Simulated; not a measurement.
# The cost of calculations on GaSiH7O

GaSiH7O has 10 atoms, and is taken here with a charge of −1 and with spin multiplicity 2. A run at the MP2/def2-SVP level (99 basis functions) finished in 2.6 s, on 1 thread of an Arm Neoverse V1. Every run below took under ten seconds.

Neighbour distances include: Ga–O 1.99 Å, Si–O 2.01 Å, Ga–H 1.60 to 1.62 Å, Si–H 1.51 to 1.57 Å. Single points, run with an electronic-structure code. Settings: def2-SVP (99 functions); unrestricted. Each one ran with 1 thread of an Arm Neoverse V1.

| Method | Energy (hartree) | Correlation energy (hartree) | Wall time | Notes |
| --- | --- | --- | --- | --- |
| PBE | −2292.83690 | – | 4.8 s |  |
| HF | −2290.70199 | – | 2.4 s |  |
| B3LYP | −2293.45860 | – | 6.3 s |  |
| MP2 | −2291.24252 | −0.54053 | 2.6 s | 15 frozen orbitals |

No ratio to PBE is drawn for B3LYP or MP2, because of searches for a lower state.

The MP2 run was launched with `dft run input.yaml --threads 1 --pin off --max-ram 3480MiB --events-out events.jsonl --progress --plain --runs-dir runs`.

Each time is the wall time of a single run on a shared host, where other jobs can slow it. The program was a development build of December 2026, and later builds may differ in speed. Unless noted, its times include a search for a lower state from other starts. Results belong to these settings; their convergence is not shown here.
